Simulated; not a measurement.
# The cost of calculations on GeTe4

GeTe4 has 5 atoms, and is taken here with a charge of +1 and with spin multiplicity 2. A run at the PBE0-D4/def2-TZVP level (248 basis functions) finished in 27 s, on 4 threads of an Arm Neoverse V1.

Neighbour distances: Te–Te 2.74 to 2.83 Å, Ge–Te 2.73 to 2.82 Å. Single points, run with an electronic-structure code. Settings: def2-TZVP (248 functions); unrestricted; no search from other starts; core potential. Hardware for each run: 4 threads of an Arm Neoverse V1.

| Method | Energy (hartree) | Wall time | Notes |
| --- | --- | --- | --- |
| PBE-D4 | −3148.69675 | 11 s | started from an earlier run |
| r²SCAN-D4 | −3149.41294 | 22 s | started from an earlier run |
| PBE0-D4 | −3148.79387 | 27 s |  |

No ratio to PBE-D4 is drawn for r²SCAN-D4 or PBE0-D4, because of different settings or a start from an earlier run.

The PBE0-D4 run was launched with `dft run in.yaml --threads 4 --pin off --events-out ev --progress --plain --max-ram 4787MiB`.

Each time is the wall time of a single run on a shared host, where other jobs can slow it. The times of the program are those of a development build of December 2026. The results hold for the settings shown, and need not be converged.
